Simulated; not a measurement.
How long does PBE0 take for C2H9Al?

C2H9Al has 12 atoms, and is taken here as neutral and with spin multiplicity 1. A geometry optimisation at the PBE0/6-31G* level (67 basis functions) finished in 96 s, on 1 thread of an Arm Neoverse V1. Every run below took under five minutes.

Neighbour distances at the start: C–C 1.53 Å, Al–H 1.57 to 1.59 Å, C–H 1.09 to 1.11 Å. No bond of normal length joins AlH3 and C2H6, which come within 1.88 Å. Geometry optimisation, run with an electronic-structure code. Settings: 6-31G* (67 functions). PBE0 took 96 s on 1 thread of an Arm Neoverse V1. Result: energy −323.77902 hartree, dipole 1.69 D.

Neighbour distances at the start: C–C 1.52 Å, Al–H 1.57 to 1.59 Å, C–H 1.10 to 1.12 Å. No bond of normal length joins AlH3 and C2H6, which come within 1.88 Å. Geometry optimisation, run with an electronic-structure code. Settings: def2-SVP (91 functions). r²SCAN-D4 took 34 s on 2 threads of an Intel Xeon 6975P-C (Granite Rapids). Result: energy −323.79912 hartree, dipole 2.12 D.

The PBE0/6-31G* run was launched with:
    dft run input.yaml --threads 1 --pin off --max-ram 2048MiB --backend cpu --events-out ev --progress --plain --runs-dir out

Each time is the wall time of a single run on a shared host, where other jobs can slow it. The program was a development build of December 2026, and later builds may differ in speed. Unless noted, its times include a search for a lower state from other starts. The results hold for the settings shown, and need not be converged.
